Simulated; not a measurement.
# What LDA and PBE0 cost for AlPN2H8

AlPN2H8 has 12 atoms, and is taken here as neutral and with spin multiplicity 1. A run at the PBE0-D4/def2-SVP level (104 basis functions) took 7.6 s, on 4 threads of an Arm Neoverse V1. Every run below took under a minute.

Neighbour distances at the start: Al–N 1.77 Å, P–H 1.44 to 1.45 Å, Al–H 1.57 Å, N–H 1.02 Å. No bond of normal length joins AlN2H5 and PH3, which come within 1.87 Å. Geometry optimisation, run with an electronic-structure code. Settings: def2-SVP (104 functions). LDA took 20 s on 2 threads of an Arm Neoverse V2. Result: energy −694.58740 hartree, dipole 1.26 D.

Another geometry was used too. Neighbour distances include: Al–P 2.34 Å, Al–N 1.78 Å, P–H 1.41 to 1.42 Å, Al–H 1.77 Å. No bond of normal length joins AlPN2H7 and H, which come within 1.12 Å. The geometry need not be a minimum. Single point with forces, run with an electronic-structure code. Settings: def2-SVP (104 functions); no search from other starts. PBE0-D4 took 7.6 s on 4 threads of an Arm Neoverse V1. Result: energy −697.45874 hartree.

The PBE0-D4 run was launched with `dft run in.yaml --threads 4 --pin off --events-out ev --progress --plain --max-ram 9574MiB`.

Times are wall-clock times, each measured once on a shared host, where other jobs can slow it. The program was a development build of December 2026, and later builds may differ in speed. Unless noted, its times include a search for a lower state from other starts. The results hold for the settings shown, and need not be converged.
